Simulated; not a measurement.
CH3SeSi at 6 levels of theory: results, times and hardware

CH3SeSi has 6 atoms, and is taken here with a charge of −1 and with spin multiplicity 1. A run at the CCSD(T)/def2-TZVPPD level (193 basis functions) finished in 26 s, on 2 threads of an AMD EPYC 9R45 (Zen 5). Every run below took under a minute.

Neighbour distances: Si–Se 2.16 Å, Si–C 1.72 Å, Si–H 1.50 Å, C–H 1.09 Å. Single points, computed with an electronic-structure code. Settings: def2-TZVPPD (193 functions). Each run used 2 threads of an AMD EPYC 9R45 (Zen 5).

Method     Energy (hartree)  Correlation energy (hartree)  HOMO–LUMO gap (eV)  Wall time  Notes
PBE-D4     −2730.48299       –                             –                   1.1 s
r²SCAN-D4  −2730.98175       –                             –                   1.9 s
B3LYP-D4   −2731.11168       –                             –                   1.8 s
PBE0-D4    −2730.58976       –                             4.48                1.6 s
ωB97M-V    −2730.86279       –                             –                   4.7 s
CCSD(T)    −2729.07163       −0.61900                      –                   26 s       15 frozen orbitals

On like hardware and at like settings, r²SCAN-D4 took about 1.8 times as long as PBE-D4, ωB97M-V about 4.3 times and CCSD(T) about 24 times.

The CCSD(T) run was launched with:
    dft run in.yaml --threads 2 --pin off --events-out ev --progress --plain --max-ram 4352MiB

Times are wall-clock times, each measured once on a shared host, where other jobs can slow it. The times of the program are those of a development build of December 2026. Unless noted, its times include a search for a lower state from other starts. Results belong to these settings; their convergence is not shown here.
